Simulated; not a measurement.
# What r²SCAN and PBE0 cost for SiNHOF

SiNHOF (SMILES N=[O+][Si]F) has 5 atoms, and is taken here with a charge of +1 and with spin multiplicity 3, which need not be its ground state. A run at the PBE0/def2-TZVPD level (169 basis functions) finished in 21 s, on 1 thread of an AMD EPYC (Zen 3). Every run below took under a minute.

Neighbour distances: Si–F 1.59 Å, Si–O 1.74 Å, N–O 1.24 Å, N–H 1.03 Å. Single points, run with an electronic-structure code. Settings: unrestricted. Hardware for each run: 1 thread of an AMD EPYC (Zen 3).
- r²SCAN-D4 (def2-SVP, 65 functions; no search from other starts): 6.9 s; energy −519.10867 hartree
- HF (STO-3G, 25 functions): 1.7 s; energy −511.53082 hartree

No ratio is drawn from the two times, since the runs differ in settings.

Another geometry was used too. Neighbour distances: Si–F 1.61 Å, Si–O 2.20 Å, N–O 1.23 Å, N–H 1.07 Å. Single point, run with an electronic-structure code. Settings: def2-TZVPD (169 functions); unrestricted. PBE0 took 21 s on 1 thread of an AMD EPYC (Zen 3). Result: energy −519.27158 hartree.

The PBE0/def2-TZVPD run was launched with `dft run input.yaml --threads 1 --pin off --max-ram 2610MiB --events-out events.jsonl --progress --plain --runs-dir runs`.

Each time is the wall time of a single run on a host shared with other jobs, which makes it rough. The program was a development build of December 2026, and later builds may differ in speed. Unless noted, its times include a search for a lower state from other starts. The results hold for the settings shown, and need not be converged.
